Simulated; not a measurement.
# How long does CCSD(T) take for C6H5NO3?

C6H5NO3 (SMILES C=CC1(C#N)COC(=O)O1) has 15 atoms, and is taken here as neutral and with spin multiplicity 1. A run at the CCSD(T)/def2-SVP level (165 basis functions) took 3.4 min, on 2 threads of an Arm Neoverse V1. Every run below took under five minutes.

Neighbour distances: C–O 1.19 to 1.44 Å, C–N 1.17 Å, C–C 1.34 to 1.57 Å, C–H 1.10 to 1.11 Å. Single points, computed with an electronic-structure code. Hardware for each run: 2 threads of an Arm Neoverse V1.

| Method | Basis | Energy (hartree) | Correlation energy (hartree) | Wall time | Notes |
| --- | --- | --- | --- | --- | --- |
| MP2 | def2-TZVPP (380 functions) | −511.13953 | −1.81725 | 47 s | 10 frozen orbitals |
| CCSD(T) | def2-SVP (165 functions) | −510.29989 | −1.57292 | 3.4 min | 10 frozen orbitals |

No cost ratio is given, since the runs differ in settings.

Another geometry was used too. Neighbour distances: C–O 1.18 to 1.42 Å, C–N 1.14 Å, C–C 1.32 to 1.56 Å, C–H 1.08 to 1.09 Å. Single point, run with an electronic-structure code. Settings: def2-SVP (165 functions); no search from other starts. r²SCAN-D4 took 5.7 s on 2 threads of an Arm Neoverse V1. Result: energy −511.36582 hartree, HOMO–LUMO gap 5.62 eV.

The CCSD(T)/def2-SVP run was launched with `dft run input.yaml --threads 2 --pin off --max-ram 5220MiB --events-out events.jsonl --progress --plain --runs-dir runs`.

Each time is the wall time of a single run on a shared host, where other jobs can slow it. The times of the program are those of a development build of December 2026. Unless noted, its times include a search for a lower state from other starts. Results belong to these settings; their convergence is not shown here.
